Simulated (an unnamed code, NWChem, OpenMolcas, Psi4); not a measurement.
# Timings for GeSiH4O: PBE, CCSD(T) and more

GeSiH4O (SMILES [SiH3][O][GeH]) has 7 atoms, and is taken here as neutral and with spin multiplicity 1. A run at the CCSD(T)/def2-SVP level (84 basis functions) needed 15 s in the unnamed code, on 1 thread of an AMD EPYC 7R43 (Zen 3).

Neighbour distances: Ge–O 1.79 Å, Si–O 1.64 Å, Ge–H 1.60 Å, Si–H 1.49 Å. Single points, computed with the unnamed code. Settings: def2-SVP (84 functions). Each run used 1 thread of an AMD EPYC 7R43 (Zen 3).

| Method | Energy (hartree) | Correlation energy (hartree) | HOMO–LUMO gap (eV) | Wall time | Notes |
| --- | --- | --- | --- | --- | --- |
| BLYP | −2443.76902 | – | 2.36 | 5.4 s |  |
| PBE | −2443.17573 | – | 2.37 | 5.4 s |  |
| r²SCAN | −2443.65665 | – | 2.74 | 9.3 s |  |
| HF | −2441.10428 | – | 9.98 | 2.5 s |  |
| B3LYP | −2443.80295 | – | 3.91 | 6.6 s |  |
| BHLYP | −2443.67464 | – | 6.21 | 7.5 s |  |
| PBE0 | −2443.25889 | – | 4.31 | 5.7 s |  |
| PBE-QIDH | −2442.79642 | – | – | 8.4 s | 15 frozen orbitals |
| MP2 | −2441.60122 | −0.49694 | – | 3.6 s | 15 frozen orbitals |
| RPA@PBE | −2441.86303 | −0.80678 | – | 11 s | 15 frozen orbitals |
| CCSD(T) | −2441.64380 | −0.53952 | – | 15 s | 15 frozen orbitals |

On like hardware and at like settings, PBE-QIDH took about 1.6 times as long as PBE, MP2 about 0.67 times and RPA@PBE about 1.9 times. A ratio under one can come from fewer iterations or a quieter host. No ratio to PBE is drawn for CCSD(T), since the runs differ in settings. MP2 gives 92 % of the correlation energy of CCSD(T).

The geometry is the same as above. Single points, computed with Psi4 1.11. Settings: def2-SVP (84 functions).

| Method | Energy (hartree) | Correlation energy (hartree) | HOMO–LUMO gap (eV) | Dipole (D) | Hardware | Notes |
| --- | --- | --- | --- | --- | --- | --- |
| PBE | −2443.17573 | – | 2.37 | 0.66 | 1 thread, Intel Xeon Platinum 8488C (Sapphire Rapids) |  |
| r²SCAN | −2443.65642 | – | 2.74 | 0.70 | 1 thread, Intel Xeon Platinum 8488C (Sapphire Rapids) | also forces |
| HF | −2441.10428 | – | 9.98 | 1.05 | 1 thread, Intel Xeon Platinum 8375C (Ice Lake) | also forces |
| B3LYP | −2443.80295 | – | 3.91 | 0.85 | 1 thread, Intel Xeon Platinum 8488C (Sapphire Rapids) |  |
| B2PLYP | −2443.16028 | – | – | – | 1 thread, Intel Xeon 6975P-C (Granite Rapids) | 15 frozen orbitals; density fitting for correlation |
| MP2 | −2441.60122 | −0.49694 | – | – | 1 thread, Intel Xeon Platinum 8375C (Ice Lake) | 15 frozen orbitals |
| MP3 | −2441.61085 | −0.50658 | – | – | 1 thread, Intel Xeon Platinum 8488C (Sapphire Rapids) | 15 frozen orbitals |
| CCSD | −2441.62981 | −0.52553 | – | – | 1 thread, Intel Xeon Platinum 8375C (Ice Lake) | 15 frozen orbitals |

MP2 gives 95 % of the correlation energy of CCSD.

The geometry is the same as above. Single points, computed with OpenMolcas 26.06. Settings: def2-SVP (84 functions). Hardware for each run: 1 thread of an Intel Xeon Platinum 8375C (Ice Lake).

| Method | Energy (hartree) | Correlation energy (hartree) | HOMO–LUMO gap (eV) | Dipole (D) | Notes |
| --- | --- | --- | --- | --- | --- |
| PBE | −2443.17574 | – | 2.37 | 0.66 | also forces |
| r²SCAN | −2443.65655 | – | 2.74 | 0.70 | also forces |
| HF | −2441.10428 | – | 9.98 | 1.05 | also forces |
| B3LYP | −2443.80295 | – | 3.91 | 0.85 | also forces |
| B2PLYP | −2443.16031 | – | – | – | 15 frozen orbitals |
| MP2 | −2441.60122 | −0.49694 | – | – | 15 frozen orbitals |
| CCSD(T) | −2441.64380 | −0.53952 | – | – | 15 frozen orbitals |

MP2 gives 92 % of the correlation energy of CCSD(T).

The geometry is the same as above. Single points, run with NWChem 7.3.0. Settings: def2-SVP (84 functions). Each one ran with 1 thread of an Intel Xeon Platinum 8259CL (Cascade Lake).

| Method | Energy (hartree) | Correlation energy (hartree) | HOMO–LUMO gap (eV) | Dipole (D) | Notes |
| --- | --- | --- | --- | --- | --- |
| PBE | −2443.17573 | – | – | 0.66 | also forces |
| HF | −2441.10428 | – | 9.98 | 1.05 | also forces |
| PBE0 | −2443.25889 | – | 4.31 | 0.80 | also forces |
| MP2 | −2441.60122 | −0.49694 | – | – | 15 frozen orbitals; also forces |
| CCSD(T) | −2441.64380 | −0.53952 | – | – | 15 frozen orbitals |

MP2 gives 92 % of the correlation energy of CCSD(T).

The CCSD(T) (unnamed code) run was launched with `dft run in.yaml --threads 1 --pin off --max-ram 3480MiB --events-out events.jsonl --progress --plain --runs-dir runs`.

Each time is the wall time of a single run on a host shared with other jobs, which makes it rough. The times of the unnamed code are those of a development build of December 2026. Unless noted, its times include a search for a lower state from other starts. Results belong to these settings; their convergence is not shown here.
